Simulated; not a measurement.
# Ga4SbAs3: results and run times by method

The system is a crystal of composition Ga4SbAs3. A run at the HSE06 level (8 atoms, 4×4×2 k mesh) needed 87 s, on one NVIDIA H100 GPU and 2 threads of an AMD EPYC 7R13 (Zen 3). Every run below took under five minutes.

Cell: 8 atoms, space group Cm, edges of 7.865, 7.865 and 7.059 Å, angles of 116.6°, 116.6° and 30.1°, 24.24 Å³ per atom. Single points with forces, stress and bands on a path, computed with an electronic-structure code. Settings: no spin polarisation.
- PBE (plane waves to 420 eV with PAW; 6×6×4 mesh): 43 s on 2 threads of an AMD EPYC 7R13 (Zen 3); no gap, pressure 2.5 GPa, largest force 0.047 eV/Å
- r²SCAN (plane waves to 500 eV with PAW; 6×6×4 mesh): 51 s on 2 threads of an AMD EPYC 7R13 (Zen 3); gap 0.18 eV, pressure 0.0 GPa, largest force 0.003 eV/Å
- HSE06 (plane waves to 420 eV with PAW; 4×4×2 mesh; also fields on a grid): 87 s on one NVIDIA H100 GPU and 2 threads of an AMD EPYC 7R13 (Zen 3); gap 0.56 eV, pressure 0.4 GPa, largest force 0.045 eV/Å

No ratio to PBE is drawn for r²SCAN or HSE06, since the runs differ in hardware or settings.

Starting cell: 8 atoms, space group Cm, edges of 4.076, 7.059 and 7.059 Å, angles of 99.6°, 90° and 106.8°, 23.93 Å³ per atom. Relaxations of cell and atoms, run with an electronic-structure code. Settings: a 6×6×4 k mesh; no spin polarisation.
- PBE (plane waves to 420 eV with PAW (an earlier set)): 47 s on 4 threads of an Intel Xeon 6975P-C (Granite Rapids); relaxed volume 25.25 Å³/atom, gap 0.09 eV
- r²SCAN (plane waves to 500 eV with PAW (an earlier set)): 2.7 min on 4 threads of an Intel Xeon Platinum 8175M (Skylake); relaxed volume 24.19 Å³/atom, gap 0.30 eV

No ratio is drawn from the two times, since the runs differ in hardware and settings.

The r²SCAN (relaxation) run was launched with `dft run input.yaml --threads 4 --pin off --max-ram 12288MiB --backend cpu --events-out ev --progress --plain --runs-dir out`.

Each time is the wall time of a single run on a host shared with other jobs, which makes it rough. Other jobs may have used the GPU too. The program was a development build of December 2026, and later builds may differ in speed. Gaps are read on the k mesh, which can miss the band edges. Results belong to these settings; their convergence is not shown here.
